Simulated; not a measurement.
# The cost of calculations on CH8AlClSi2

CH8AlClSi2 has 13 atoms, and is taken here as neutral and with spin multiplicity 1. A run at the CCSD(T)/def2-TZVPP level (311 basis functions) needed 6.4 min, on 4 threads of an Intel Xeon Platinum 8488C (Sapphire Rapids).

Neighbour distances include: Al–Cl 2.44 Å, Al–Si 2.45 Å, C–Cl 1.85 Å, Al–C 1.97 Å. Single points, computed with an electronic-structure code. Each one ran with 4 threads of an Intel Xeon Platinum 8488C (Sapphire Rapids).

| Method | Basis | Energy (hartree) | Correlation energy (hartree) | HOMO–LUMO gap (eV) | Dipole (D) | Wall time | Notes |
| --- | --- | --- | --- | --- | --- | --- | --- |
| PBE-D4 | def2-TZVPP (311 functions) | −1323.89699 | – | 3.96 | 1.87 | 2.9 s | also forces |
| r²SCAN-D4 | def2-TZVPP (311 functions) | −1324.44161 | – | 4.38 | 1.91 | 4.8 s | also forces |
| PBE0-D4 | def2-TZVPP (311 functions) | −1324.02487 | – | 5.73 | – | 5.5 s |  |
| ωB97M-V | def2-TZVPP (311 functions) | −1324.45073 | – | 9.29 | 1.91 | 14 s | also forces |
| ωB97X-V | def2-TZVPP (311 functions) | −1324.36750 | – | 9.82 | – | 8.5 s |  |
| B2PLYP | def2-TZVPP (311 functions) | −1324.03947 | – | – | – | 6.5 s | 21 frozen orbitals |
| MP2 | def2-QZVPP (577 functions) | −1322.64307 | −0.75155 | – | – | 41 s | 21 frozen orbitals |
| CCSD(T) | def2-TZVPP (311 functions) | −1322.66364 | −0.81127 | – | – | 6.4 min | 21 frozen orbitals |

With matching settings and hardware, r²SCAN-D4/def2-TZVPP took about 1.6 times as long as PBE-D4/def2-TZVPP, and ωB97M-V/def2-TZVPP about 4.8 times. No ratio to PBE-D4/def2-TZVPP is drawn for the other higher levels, since the runs differ in settings.

The CCSD(T)/def2-TZVPP run was launched with `dft run in.yaml --threads 4 --pin off --events-out ev --progress --plain --max-ram 10444MiB`.

Times are wall-clock times, each measured once on a shared host, where other jobs can slow it. The times of the program are those of a development build of December 2026. Unless noted, its times include a search for a lower state from other starts. The results hold for the settings shown, and need not be converged.
